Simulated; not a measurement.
# What PBE and CCSD(T) cost for B2PH

B2PH has 4 atoms, and is taken here as neutral and with spin multiplicity 3, which need not be its ground state. A run at the CCSD(T)/cc-pVDZ level (51 basis functions) took 11 s, on 1 thread of an Intel Xeon Platinum 8581C (Emerald Rapids). Every run below took under a minute.

Neighbour distances: B–P 1.76 Å, B–B 1.55 Å, B–H 1.18 Å. Single points, run with an electronic-structure code. Settings: cc-pVDZ (51 functions). Each run used 1 thread of an Intel Xeon Platinum 8581C (Emerald Rapids).

| Method | Energy (hartree) | Correlation energy (hartree) | Dipole (D) | Wall time | Notes |
| --- | --- | --- | --- | --- | --- |
| BLYP | −391.47137 | – | – | 4.4 s | unrestricted |
| PBE | −391.25026 | – | – | 5.0 s | unrestricted |
| r²SCAN | −391.43409 | – | 1.23 | 7.5 s | unrestricted; also forces |
| HF | −390.56787 | – | – | 2.0 s | unrestricted |
| B3LYP | −391.51759 | – | – | 1.5 s | unrestricted |
| CAM-B3LYP | −391.45248 | – | – | 3.4 s | unrestricted |
| ωB97M-V | −391.43831 | – | 1.43 | 9.5 s | unrestricted; also forces |
| B2PLYP | −391.29567 | – | – | 3.4 s | 7 frozen orbitals; unrestricted |
| RPA@PBE | −390.96476 | −0.43097 | – | 6.5 s | 7 frozen orbitals; unrestricted |
| MRCISD+Q(10,10) | −390.84249 | – | – | 41 s | frozen core; restricted open-shell |
| CCSD(T) | −390.83314 | −0.28023 | – | 11 s | 7 frozen orbitals; restricted open-shell; also forces |

No ratio to PBE is drawn for the higher levels, because of different settings or searches for a lower state. ⟨S²⟩ of the unrestricted determinant reaches 2.52, against 2.00 for a pure spin state.

The CCSD(T) run was launched with `dft run in.yaml --threads 1 --pin off --events-out ev --progress --plain --max-ram 2393MiB`.

Each time is the wall time of a single run on a shared host, where other jobs can slow it. The program was a development build of December 2026, and later builds may differ in speed. Unless noted, its times include a search for a lower state from other starts. The results hold for the settings shown, and need not be converged.
